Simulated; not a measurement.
# What r²SCAN and PBE0 cost for C5H4F3NS

C5H4F3NS (SMILES Cc1nc(C(F)(F)F)cs1) has 14 atoms, and is taken here as neutral and with spin multiplicity 3, which need not be its ground state. A run at the PBE0/def2-SVPD level (248 basis functions) needed 40 s, on 2 threads of an Intel Xeon at 2.7 GHz.

Neighbour distances include: C–S 1.72 to 1.76 Å, C–F 1.34 to 1.35 Å, C–N 1.30 to 1.36 Å, C–C 1.37 to 1.50 Å. Single point, run with an electronic-structure code. Settings: def2-SVPD (248 functions); unrestricted. PBE0 took 40 s on 2 threads of an Intel Xeon at 2.7 GHz. Result: energy −944.08799 hartree.

Another geometry was used too. Neighbour distances include: C–S 1.71 to 1.76 Å, C–F 1.34 Å, C–N 1.28 to 1.36 Å, C–C 1.36 to 1.49 Å. Single point, run with an electronic-structure code. Settings: def2-SVP (164 functions); unrestricted; no search from other starts. r²SCAN-D4 took 12 s on 2 threads of an Intel Xeon at 2.7 GHz. Result: energy −944.46619 hartree.

The PBE0/def2-SVPD run was launched with `dft run input.yaml --threads 2 --pin off --max-ram 5220MiB --events-out events.jsonl --progress --plain --runs-dir runs`.

Times are wall-clock times, each measured once on a host shared with other jobs, which makes it rough. The program was a development build of December 2026, and later builds may differ in speed. Unless noted, its times include a search for a lower state from other starts. The results hold for the settings shown, and need not be converged.
